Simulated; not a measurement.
Timings for As2Te: PBE, CCSD(T) and more

As2Te has 3 atoms, and is taken here with a charge of +1 and with spin multiplicity 2. A run at the CCSD(T)/def2-SVP level (90 basis functions) took 14 s, on 2 threads of an Arm Neoverse V1, building on an earlier run. Every run below took under a minute.

Neighbour distances: As–Te 2.59 Å, As–As 2.30 Å. Single points, computed with an electronic-structure code. Settings: unrestricted; no search from other starts; core potential; started from an earlier run. Each one ran with 2 threads of an Arm Neoverse V1.

Method        Basis                      Energy (hartree)  Correlation energy (hartree)  Wall time  Notes
PBE-D4        def2-TZVP (146 functions)  −4738.89023       –                             3.9 s
r²SCAN-D4     def2-TZVP (146 functions)  −4739.63558       –                             11 s
HF            def2-TZVP (146 functions)  −4735.19540       –                             7.0 s
BHLYP-D4      def2-TZVP (146 functions)  −4739.45919       –                             14 s
CAM-B3LYP-D4  def2-TZVP (146 functions)  −4739.77516       –                             11 s
PBE0-D4       def2-TZVP (146 functions)  −4739.02006       –                             8.0 s
MP2           def2-TZVP (146 functions)  −4736.10505       −0.90966                      8.0 s      22 frozen orbitals
RPA@PBE       def2-TZVP (146 functions)  −4736.41532       −1.28536                      7.5 s      22 frozen orbitals
CCSD(T)       def2-SVP (90 functions)    −4735.18877       −0.56845                      14 s       22 frozen orbitals

No ratio to PBE-D4/def2-TZVP is drawn for the higher levels, because of different settings or a start from an earlier run. ⟨S²⟩ of the unrestricted determinant reaches 1.28, against 0.75 for a pure spin state. The T1 diagnostic reaches 0.046, so coupled cluster is less dependable here than usual.

The CCSD(T)/def2-SVP run was launched with:
    dft run in.yaml --threads 2 --pin off --events-out ev --progress --plain --max-ram 4352MiB

Times are wall-clock times, each measured once on a shared host, where other jobs can slow it. The program was a development build of December 2026, and later builds may differ in speed. Results belong to these settings; their convergence is not shown here.
